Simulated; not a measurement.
# How long does PBE0 take for WH2OClF3?

WH2OClF3 has 8 atoms, and is taken here as neutral and with spin multiplicity 1. A geometry optimisation at the PBE0/def2-SVP level (116 basis functions) needed 28 s, on 4 threads of an AMD EPYC 9R45 (Zen 5). Every run below took under a minute.

Neighbour distances at the start include: W–Cl 2.26 Å, W–F 1.85 to 1.86 Å, W–O 1.85 Å, W–H 2.37 Å. No bond of normal length joins WHOClF2 and HF, which come within 2.04 Å. Geometry optimisation, computed with an electronic-structure code. Settings: def2-SVP (116 functions); core potential. PBE0 took 28 s on 4 threads of an AMD EPYC 9R45 (Zen 5). Result: energy −902.43278 hartree, dipole 0.96 D.

Neighbour distances at the start include: W–Cl 2.29 Å, W–F 1.87 to 1.88 Å, W–O 1.88 Å, W–H 2.38 Å. No bond of normal length joins WHOClF2 and HF, which come within 2.01 Å. Geometry optimisation, run with an electronic-structure code. Settings: def2-SVP (116 functions); core potential. BLYP took 48 s on 2 threads of an Arm Neoverse V2. Result: energy −902.91310 hartree, dipole 2.07 D.

The PBE0 run was launched with `dft run input.yaml --threads 4 --pin off --max-ram 5120MiB --backend cpu --events-out ev --progress --plain --runs-dir out`.

Each time is the wall time of a single run on a shared host, where other jobs can slow it. The times of the program are those of a development build of December 2026. Unless noted, its times include a search for a lower state from other starts. The results hold for the settings shown, and need not be converged.
